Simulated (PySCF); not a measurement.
# C7H10O at 2 levels of theory: results, times and hardware

C7H10O (SMILES C=CCC1=CCOC1) has 18 atoms, and is taken here as neutral and with spin multiplicity 1. An NMR calculation at the PBE0/pcSseg-1 level (186 basis functions) took 54 s in PySCF, on 1 thread of an Arm Neoverse N1. Every run below took under five minutes.

Neighbour distances: C–O 1.42 Å, C–C 1.32 to 1.50 Å, C–H 1.07 to 1.10 Å. NMR calculations with field gradients, computed with PySCF 2.14.0 (with in-house routines). Settings: density fitting. Each run used 1 thread of an Arm Neoverse N1.
- PBE (6-31++G**, 204 functions; also a triplet excitation): 77 s; mean C shielding 94.9 ppm, mean H shielding 26.72 ppm, HOMO–LUMO gap 4.12 eV
- PBE0 (pcSseg-1, 186 functions; also fields on a grid): 54 s; mean C shielding 79.8 ppm, mean H shielding 26.87 ppm, HOMO–LUMO gap 6.54 eV

No ratio is drawn from the two times, since the runs differ in settings.

Each time is the wall time of a single run on a host shared with other jobs, which makes it rough. The results hold for the settings shown, and need not be converged.
